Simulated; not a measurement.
# How long does CCSD(T) take for CHAgO2?

CHAgO2 has 5 atoms, and is taken here as neutral and with spin multiplicity 1. A run at the CCSD(T)/def2-TZVPP level (163 basis functions) needed 35 s, on 4 threads of an AMD EPYC 7B13 (Zen 3), building on an earlier run. Every run below took under a minute.

Neighbour distances: Ag–O 1.97 Å, Ag–C 1.97 Å, C–O 1.13 Å, O–H 0.96 Å. Single points, run with an electronic-structure code. Settings: no search from other starts; core potential; started from an earlier run. Each run used 4 threads of an AMD EPYC 7B13 (Zen 3).

| Method | Basis | Energy (hartree) | Correlation energy (hartree) | HOMO–LUMO gap (eV) | Dipole (D) | Wall time | Notes |
| --- | --- | --- | --- | --- | --- | --- | --- |
| PBE-D4 | def2-TZVP (139 functions) | −336.05435 | – | 2.53 | – | 0.70 s |  |
| revPBE-D4 | def2-TZVP (139 functions) | −336.25020 | – | 2.53 | – | 0.65 s |  |
| r²SCAN-D4 | def2-TZVP (139 functions) | −336.19224 | – | 2.87 | 3.63 | 1.6 s | also forces |
| PBE0-D4 | def2-TZVP (139 functions) | −336.01573 | – | 4.65 | – | 0.90 s |  |
| r²SCAN0-D4 | def2-TZVP (139 functions) | −336.10826 | – | 4.93 | – | 1.6 s |  |
| ωB97M-V | def2-TZVP (139 functions) | −336.11132 | – | 9.01 | – | 3.1 s |  |
| PBE-QIDH | def2-TZVP (139 functions) | −335.85932 | – | – | – | 1.7 s | 3 frozen orbitals |
| MP2 | def2-TZVP (139 functions) | −335.48435 | −1.12812 | – | – | 0.80 s | 3 frozen orbitals |
| RPA@PBE | def2-TZVP (139 functions) | −335.87504 | −1.59099 | – | – | 1.6 s | 3 frozen orbitals |
| CCSD(T) | def2-TZVPP (163 functions) | −335.68847 | −1.32859 | – | – | 35 s | 3 frozen orbitals |

No ratio to PBE-D4/def2-TZVP is drawn for the higher levels, because of different settings or a start from an earlier run.

The CCSD(T)/def2-TZVPP run was launched with `dft run in.yaml --threads 4 --pin off --events-out ev --progress --plain --max-ram 3916MiB`.

Each time is the wall time of a single run on a shared host, where other jobs can slow it. The program was a development build of December 2026, and later builds may differ in speed. Results belong to these settings; their convergence is not shown here.
